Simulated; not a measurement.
# Be2Ti at 2 levels of theory: results, times and hardware

The system is a crystal of composition Be2Ti. A relaxation of cell and atoms at the r²SCAN level (6 atoms, 10×10×10 k mesh) needed 90 s, on 1 thread of an Arm Neoverse V1. Every run below took under five minutes.

Starting cell: 6 atoms, space group Fd-3m, edges of 4.552 Å, angles of 60°, 11.12 Å³ per atom. Relaxations of cell and atoms, run with an electronic-structure code. Further output: populations. Settings: a 10×10×10 k mesh; spin-polarised. Hardware for each run: 1 thread of an Arm Neoverse V1.

| Method | Basis | Relaxed volume (Å³/atom) | Gap (eV) | Net moment (μB) | Wall time |
| --- | --- | --- | --- | --- | --- |
| PBE-D3(BJ) | PAW, 420 eV | 10.50 | none | 2.20 | 47 s |
| r²SCAN | PAW, 500 eV | 11.08 | none | 2.46 | 90 s |

No cost ratio is given, since the runs differ in settings.

The r²SCAN run was launched with `dft run input.yaml --threads 1 --pin off --max-ram 2560MiB --backend cpu --events-out ev --progress --plain --runs-dir out`.

Each time is the wall time of a single run on a host shared with other jobs, which makes it rough. The times of the program are those of a development build of December 2026. With spin, its times can include a search for a lower state. Some runs may not have reached the lowest state. The results hold for the settings shown, and need not be converged.
